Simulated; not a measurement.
# Timings for C10H24N2O2W: PBE, RPA@PBE and more

C10H24N2O2W has 39 atoms, and is taken here as neutral and with spin multiplicity 1. A run at the RPA@PBE/def2-TZVP level (618 basis functions) took 14 s, on one NVIDIA H100 GPU and 2 threads of an AMD EPYC 7R13 (Zen 3), building on an earlier run. Every run below took under a minute.

Neighbour distances include: W–O 1.91 Å, W–N 1.78 Å, C–O 1.40 Å, C–N 1.44 Å. Single points, computed with an electronic-structure code. Settings: def2-TZVP (618 functions); no search from other starts; core potential; started from an earlier run. Hardware for each run: one NVIDIA H100 GPU and 2 threads of an AMD EPYC 7R13 (Zen 3).

| Method | Energy (hartree) | Correlation energy (hartree) | HOMO–LUMO gap (eV) | Dipole (D) | Wall time | Notes |
| --- | --- | --- | --- | --- | --- | --- |
| PBE-D4 | −722.20502 | – | 3.90 | 1.22 | 8.5 s | density fitting; also forces |
| r²SCAN-D4 | −722.63271 | – | 4.25 | – | 9.5 s | density fitting |
| B3LYP-D4 | −723.05884 | – | 5.47 | – | 8.5 s | density fitting |
| PBE0-D4 | −722.19550 | – | 5.90 | – | 11 s | density fitting |
| MP2 | −721.05554 | −3.06690 | – | – | 10 s | 14 frozen orbitals |
| RPA@PBE | −722.58184 | −4.77811 | – | – | 14 s | 14 frozen orbitals |

No ratio to PBE-D4 is drawn for the higher levels, since the runs differ in settings.

The RPA@PBE run was launched with `dft run in.yaml --threads 2 --pin off --events-out ev --progress --plain --max-ram 32768MiB --backend cuda --devices 0, --max-vram 18GiB`.

Times are wall-clock times, each measured once on a host shared with other jobs, which makes it rough. Other jobs may have used the GPU too. The program was a development build of December 2026, and later builds may differ in speed. The results hold for the settings shown, and need not be converged.
